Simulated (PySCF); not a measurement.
What B97-D and PBE0 cost for C7H6F2

C7H6F2 (SMILES C#CC1C(=C(C)F)C1F) has 15 atoms, and is taken here as neutral and with spin multiplicity 1. An NMR calculation at the PBE0/pcSseg-1 level (183 basis functions) took 32 s in PySCF, on 1 thread of an Arm Neoverse V1.

Neighbour distances: C–F 1.36 Å, C–C 1.20 to 1.52 Å, C–H 1.05 to 1.09 Å. NMR calculations with field gradients, computed with PySCF 2.14.0 (with in-house routines). Settings: density fitting.

Method     Basis                     Mean C shielding (ppm)  Mean H shielding (ppm)  HOMO–LUMO gap (eV)  Wall time  Hardware                   Notes
B97-D      MINI (51 functions)       162.1                   27.42                   4.83                6.0 s      1 thread, Arm Neoverse V2  continuum solvent, chloroform; also a triplet excitation
BHandHLYP  pcSseg-1 (183 functions)  109.9                   29.28                   9.14                24 s       1 thread, Arm Neoverse V1
PBE0       pcSseg-1 (183 functions)  109.5                   29.10                   6.96                32 s       1 thread, Arm Neoverse V1  also fields on a grid

No ratio to B97-D/MINI is drawn for BHandHLYP/pcSseg-1 or PBE0/pcSseg-1, since the runs differ in hardware and settings.

Each time is the wall time of a single run on a host shared with other jobs, which makes it rough. Results belong to these settings; their convergence is not shown here.
